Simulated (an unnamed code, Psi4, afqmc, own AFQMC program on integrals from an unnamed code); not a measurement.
# C3H6O: results and run times by method

C3H6O has 10 atoms, and is taken here as neutral and with spin multiplicity 1. A run at the CCSD(T)/cc-pVQZ level (400 basis functions) took 27 s in the unnamed code, on one NVIDIA H100 GPU and 2 threads of an AMD EPYC 7R13 (Zen 3).

Neighbour distances: C–O 1.23 Å, C–C 1.51 Å, C–H 1.09 Å. Single points, run with the unnamed code.

| Method | Basis | Energy (hartree) | Correlation energy (hartree) | HOMO–LUMO gap (eV) | Wall time | Hardware | Notes |
| --- | --- | --- | --- | --- | --- | --- | --- |
| PBE | cc-pVQZ (400 functions) | −192.99856 | – | 3.96 | 18 s | 1 × NVIDIA H100 + 2 threads, AMD EPYC 7R13 (Zen 3) |  |
| revPBE | cc-pVQZ (400 functions) | −193.18399 | – | – | 17 s | 1 × NVIDIA H100 + 2 threads, AMD EPYC 7R13 (Zen 3) |  |
| r²SCAN | cc-pVQZ (400 functions) | −193.12853 | – | – | 17 s | 1 × NVIDIA H100 + 2 threads, AMD EPYC 7R13 (Zen 3) |  |
| HF | cc-pVQZ (400 functions) | −192.04585 | – | – | 48 s | 1 thread, AMD EPYC 7R13 (Zen 3) | unrestricted |
| B3LYP | cc-pVQZ (400 functions) | −193.24871 | – | – | 17 s | 1 × NVIDIA H100 + 2 threads, AMD EPYC 7R13 (Zen 3) |  |
| PBE0 | cc-pVQZ (400 functions) | −193.01197 | – | 6.76 | 28 s | 1 × NVIDIA H100 + 2 threads, AMD EPYC 7R13 (Zen 3) |  |
| ωB97M-V | cc-pVQZ (400 functions) | −193.15191 | – | 11.45 | 16 s | 1 × NVIDIA H100 + 2 threads, AMD EPYC 7R13 (Zen 3) |  |
| PBE-QIDH | cc-pVQZ (400 functions) | −193.00021 | – | – | 22 s | 1 × NVIDIA H100 + 2 threads, AMD EPYC 7R13 (Zen 3) | 4 frozen orbitals |
| RPA@PBE | cc-pVQZ (400 functions) | −193.30055 | −1.29962 | – | 16 s | 1 × NVIDIA H100 + 2 threads, AMD EPYC 7R13 (Zen 3) | 4 frozen orbitals |
| SC-NEVPT2(8,8) | STO-3G (26 functions) | −189.76890 | – | – | 3.8 s | 1 thread, AMD EPYC 7R13 (Zen 3) | frozen core |
| CCSD(T) | cc-pVQZ (400 functions) | −192.89516 | −0.84931 | – | 27 s | 1 × NVIDIA H100 + 2 threads, AMD EPYC 7R13 (Zen 3) | 4 frozen orbitals |
| CCSDT(Q) | STO-3G (26 functions) | −189.81113 | −0.27692 | – | 3.5 s | 1 thread, AMD EPYC 7R13 (Zen 3) | 4 frozen orbitals |
| CCSDTQ | STO-3G (26 functions) | −189.81120 | −0.27699 | – | 26 s | 1 × NVIDIA H100 + 2 threads, AMD EPYC 7R13 (Zen 3) | 4 frozen orbitals |

With matching settings and hardware, CCSDT(Q)/STO-3G took about as long as SC-NEVPT2(8,8)/STO-3G. No ratio to SC-NEVPT2(8,8)/STO-3G is drawn for CCSD(T)/cc-pVQZ or CCSDTQ/STO-3G, since the runs differ in hardware or settings. A busy host probably lengthened several of these runs.

Another geometry was used too. Neighbour distances: C–O 1.21 Å, C–C 1.51 Å, C–H 1.09 Å. Single points, computed with Psi4 1.11. Settings: cc-pVDZ (86 functions).

| Method | Energy (hartree) | Correlation energy (hartree) | HOMO–LUMO gap (eV) | Dipole (D) | Notes |
| --- | --- | --- | --- | --- | --- |
| PBE | −192.91654 | – | 4.07 | 2.57 |  |
| r²SCAN | −193.05205 | – | 4.64 | 2.75 | also forces |
| HF | −191.97766 | – | 15.46 | 3.16 | also forces |
| B3LYP | −193.16360 | – | 6.39 | 2.70 |  |
| DSD-PBEP86 | −192.76079 | – | – | – | 4 frozen orbitals; density fitting for correlation |
| MP2 | −192.57601 | −0.59835 | – | – | 4 frozen orbitals |
| MP3 | −192.60679 | −0.62913 | – | – | 4 frozen orbitals |
| CCSD | −192.61673 | −0.63907 | – | – | 4 frozen orbitals |

MP2 gives 94 % of the correlation energy of CCSD.

Another geometry was used too. Neighbour distances: C–O 1.21 Å, C–C 1.51 Å, C–H 1.10 Å. Single point, computed with afqmc (an in-house AFQMC program). Settings: def2-SVP (86 functions); 24 correlated electrons; integrals made beforehand. AFQMC/HF (phaseless, with the HF trial state; statistical error 0.89 millihartree) result: energy −192.48455 hartree.

Neighbour distances at the start: C–O 1.22 Å, C–C 1.52 Å, C–H 1.11 Å. Geometry optimisations, run with the unnamed code.

| Method | Basis | Energy (hartree) | Dipole (D) | Wall time | Hardware | Notes |
| --- | --- | --- | --- | --- | --- | --- |
| PBE-D4 | def2-SVP (86 functions) | −192.77333 | 2.71 | 2.9 s | 4 threads, Intel Xeon 6975P-C (Granite Rapids) |  |
| r²SCAN-D4 | def2-TZVPP (208 functions) | −193.12203 | 3.00 | 23 s | 4 threads, Arm Neoverse V1 |  |
| B3LYP-D4 | def2-TZVPP (208 functions) | −193.24912 | 3.00 | 17 s | 4 threads, Arm Neoverse V1 |  |
| B2PLYP | def2-TZVPP (208 functions) | −193.07240 | – | 30 s | 4 threads, Intel Xeon 6975P-C (Granite Rapids) | 4 frozen orbitals |

No ratio to PBE-D4/def2-SVP is drawn for r²SCAN-D4/def2-TZVPP, B3LYP-D4/def2-TZVPP or B2PLYP/def2-TZVPP, since the runs differ in hardware or settings.

The CCSD(T)/cc-pVQZ run was launched with `dft run in.yaml --threads 2 --pin off --events-out ev --progress --plain --max-ram 24576MiB --backend cuda --devices 0, --max-vram 18GiB`.

Each time is the wall time of a single run on a host shared with other jobs, which makes it rough. Other jobs may have used the GPU too. The times of the unnamed code are those of a development build of December 2026. Unless noted, its times include a search for a lower state from other starts. The results hold for the settings shown, and need not be converged.
